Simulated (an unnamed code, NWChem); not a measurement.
# Timings for C4H8O: r²SCAN0 and CAM-B3LYP

C4H8O has 13 atoms, and is taken here with a charge of +1 and with spin multiplicity 2. A run at the CAM-B3LYP/6-31G* level (86 basis functions) needed 1.9 min in NWChem, on 1 thread of an Intel Xeon Platinum 8259CL (Cascade Lake).

Neighbour distances: C–O 1.34 to 1.42 Å, C–C 1.33 to 1.51 Å, C–H 1.08 to 1.10 Å. Single point, run with NWChem 7.3.0. Settings: 6-31G* (86 functions); unrestricted. CAM-B3LYP took 1.9 min on 1 thread of an Intel Xeon Platinum 8259CL (Cascade Lake). Result: energy −231.98192 hartree.

The geometry is the same as above. Single point, computed with the unnamed code. Settings: 3-21G (61 functions); unrestricted; r²SCAN0. Result: energy −230.67202 hartree.

The CAM-B3LYP/6-31G* run was launched with `nwchem struct.nw > struct.out`.

Each time is the wall time of a single run on a shared host, where other jobs can slow it. The unnamed code was a development build of December 2026. The results hold for the settings shown, and need not be converged.
